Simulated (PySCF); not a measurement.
# What OLYP and B3LYP cost for C5H8O2

C5H8O2 (SMILES COC1C=CCO1) has 15 atoms, and is taken here as neutral and with spin multiplicity 1. An NMR calculation at the B3LYP/pcSseg-1 level (159 basis functions) took 29 s in PySCF, on 1 thread of an Arm Neoverse N1.

Neighbour distances: C–O 1.40 to 1.42 Å, C–C 1.32 to 1.51 Å, C–H 1.07 to 1.11 Å. NMR calculations with field gradients, computed with PySCF 2.14.0 (with in-house routines). Settings: pcSseg-1 (159 functions); density fitting. Each one ran with 1 thread of an Arm Neoverse N1.

| Method | Mean C shielding (ppm) | Mean H shielding (ppm) | HOMO–LUMO gap (eV) | Wall time |
| --- | --- | --- | --- | --- |
| OLYP | 80.6 | 26.83 | 5.08 | 42 s |
| B3LYP | 75.6 | 26.99 | 7.08 | 29 s |
| PBE0 | 81.6 | 26.87 | 7.54 | 28 s |

On like hardware and at like settings, B3LYP took about 0.69 times as long as OLYP. A ratio under one can come from fewer iterations or a quieter host. No ratio to OLYP is drawn for PBE0, since the runs differ in settings.

Times are wall-clock times, each measured once on a shared host, where other jobs can slow it. The results hold for the settings shown, and need not be converged.
